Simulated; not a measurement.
Timings for CH6OS: PBE, CCSD(T) and more

CH6OS (SMILES CS.O) has 9 atoms, and is taken here as neutral and with spin multiplicity 1. A run at the CCSD(T)/def2-TZVPPD level (230 basis functions) took 31 s, on 4 threads of an Intel Xeon Platinum 8488C (Sapphire Rapids). Every run below took under a minute.

Neighbour distances: C–S 1.81 Å, S–H 1.34 Å, O–H 0.96 to 0.97 Å, C–H 1.09 Å. No bond of normal length joins H2O and CH4S, which come within 2.41 Å. Single points, computed with an electronic-structure code. Each run used 4 threads of an Intel Xeon Platinum 8488C (Sapphire Rapids).

Method     Basis                        Energy (hartree)  Correlation energy (hartree)  HOMO–LUMO gap (eV)  Wall time  Notes
BLYP-D4    def2-TZVPPD (230 functions)  −515.16604        –                             –                   1.6 s
PBE-D4     def2-TZVPPD (230 functions)  −514.89105        –                             –                   1.2 s
B97M-V     def2-TZVPPD (230 functions)  −515.07318        –                             –                   3.6 s
r²SCAN-D4  def2-TZVPPD (230 functions)  −515.10723        –                             –                   2.0 s
HF         STO-3G (25 functions)        −507.86164        –                             –                   0.10 s
B3LYP-D4   def2-TZVPPD (230 functions)  −515.23454        –                             –                   1.6 s
HSE06-D4   def2-TZVPPD (230 functions)  −514.91755        –                             –                   1.9 s
PBE0-D4    def2-TZVPPD (230 functions)  −514.93156        –                             7.10                1.4 s
B2PLYP     def2-TZVPPD (230 functions)  −514.98336        –                             –                   3.3 s      7 frozen orbitals
MP2        def2-QZVPPD (406 functions)  −514.51423        −0.67935                      –                   10 s       7 frozen orbitals
CCSD(T)    def2-TZVPPD (230 functions)  −514.51573        −0.69686                      –                   31 s       7 frozen orbitals

At the same numerical settings on the same kind of machine, PBE0-D4/def2-TZVPPD took about 1.2 times as long as PBE-D4/def2-TZVPPD, B2PLYP/def2-TZVPPD about 2.6 times and CCSD(T)/def2-TZVPPD about 25 times. No ratio to PBE-D4/def2-TZVPPD is drawn for MP2/def2-QZVPPD, since the runs differ in settings.

The CCSD(T)/def2-TZVPPD run was launched with:
    dft run in.yaml --threads 4 --pin off --events-out ev --progress --plain --max-ram 9574MiB

Times are wall-clock times, each measured once on a host shared with other jobs, which makes it rough. The times of the program are those of a development build of December 2026. Unless noted, its times include a search for a lower state from other starts. Results belong to these settings; their convergence is not shown here.
